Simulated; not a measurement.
# C2H2SiSn at 2 levels of theory: results, times and hardware

C2H2SiSn (SMILES C#C[SiH]=[Sn]) has 6 atoms, and is taken here as neutral and with spin multiplicity 3, which need not be its ground state. A run at the r²SCAN-D4/def2-SVP level (82 basis functions) took 2.6 s, on 2 threads of an Arm Neoverse V1. Every run below took under ten seconds.

Neighbour distances include: Sn–Si 2.44 Å, Si–C 1.86 Å, C–C 1.21 Å, Si–H 1.48 Å. Single points, computed with an electronic-structure code. Settings: unrestricted. Each run used 2 threads of an Arm Neoverse V1.
- r²SCAN-D4 (def2-SVP, 82 functions; no search from other starts; core potential): 2.6 s; energy −580.94709 hartree
- HF (STO-3G, 48 functions): 2.3 s; energy −6324.70616 hartree

No ratio is drawn from the two times, since the runs differ in settings. ⟨S²⟩ of the unrestricted determinant reaches 2.25, against 2.00 for a pure spin state.

The r²SCAN-D4/def2-SVP run was launched with `dft run input.yaml --threads 2 --pin off --max-ram 4350MiB --events-out events.jsonl --progress --plain --runs-dir runs`.

Each time is the wall time of a single run on a shared host, where other jobs can slow it. The times of the program are those of a development build of December 2026. Unless noted, its times include a search for a lower state from other starts. The results hold for the settings shown, and need not be converged.
